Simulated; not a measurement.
Timings for BSiH4SOCl: PBE, CCSD(T) and more

BSiH4SOCl (SMILES BO[SiH](S)Cl) has 9 atoms, and is taken here as neutral and with spin multiplicity 1. A run at the CCSD(T)/def2-TZVPP level (244 basis functions) finished in 30 s, on 4 threads of an AMD EPYC 9R45 (Zen 5). Every run below took under five minutes.

Neighbour distances include: Si–Cl 2.05 Å, Si–S 2.11 Å, Si–O 1.63 Å, B–O 1.35 Å. Single points, run with an electronic-structure code. Each run used 4 threads of an AMD EPYC 9R45 (Zen 5).

Method     Basis                       Energy (hartree)  Correlation energy (hartree)  HOMO–LUMO gap (eV)  Dipole (D)  Wall time  Notes
PBE-D4     def2-TZVPP (244 functions)  −1249.97097       –                             4.83                1.15        0.95 s     also forces
r²SCAN-D4  def2-TZVPP (244 functions)  −1250.46817       –                             5.53                1.09        1.6 s      also forces
B3LYP-D4   def2-TZVPP (244 functions)  −1250.67804       –                             6.58                1.06        1.7 s      also forces
PBE0-D4    def2-TZVPP (244 functions)  −1250.07894       –                             7.10                –           1.1 s
ωB97X-V    def2-TZVPP (244 functions)  −1250.39953       –                             11.65               –           2.5 s
B2PLYP     def2-TZVPP (244 functions)  −1250.15397       –                             –                   –           1.8 s      17 frozen orbitals
MP2        def2-QZVPP (444 functions)  −1249.01934       −0.88583                      –                   –           6.5 s      17 frozen orbitals
CCSD(T)    def2-TZVPP (244 functions)  −1248.99982       −0.90482                      –                   –           30 s       17 frozen orbitals

With matching settings and hardware, B2PLYP/def2-TZVPP took about 1.5 times as long as PBE0-D4/def2-TZVPP, and CCSD(T)/def2-TZVPP about 26 times. No ratio to PBE0-D4/def2-TZVPP is drawn for MP2/def2-QZVPP, since the runs differ in settings.

Neighbour distances at the start include: Si–Cl 2.13 Å, Si–S 2.10 Å, Si–O 1.72 Å, B–O 1.47 Å. Geometry optimisations, run with an electronic-structure code.

Method     Basis                     Energy (hartree)  Dipole (D)  Wall time  Hardware
PBE-D4     def2-SVP (102 functions)  −1249.44127       1.72        7.5 s      4 threads, AMD EPYC 9R45 (Zen 5)
r²SCAN-D4  STO-3G (41 functions)     −1236.28752       3.50        2.8 min    1 thread, Arm Neoverse V2
r²SCANh    def2-SVP (102 functions)  −1249.93128       1.50        69 s       2 threads, Arm Neoverse V2

No ratio to PBE-D4/def2-SVP is drawn for r²SCAN-D4/STO-3G or r²SCANh/def2-SVP, since the runs differ in hardware and settings.

The CCSD(T)/def2-TZVPP run was launched with:
    dft run in.yaml --threads 4 --pin off --events-out ev --progress --plain --max-ram 10444MiB

Each time is the wall time of a single run on a host shared with other jobs, which makes it rough. The times of the program are those of a development build of December 2026. Unless noted, its times include a search for a lower state from other starts. The results hold for the settings shown, and need not be converged.
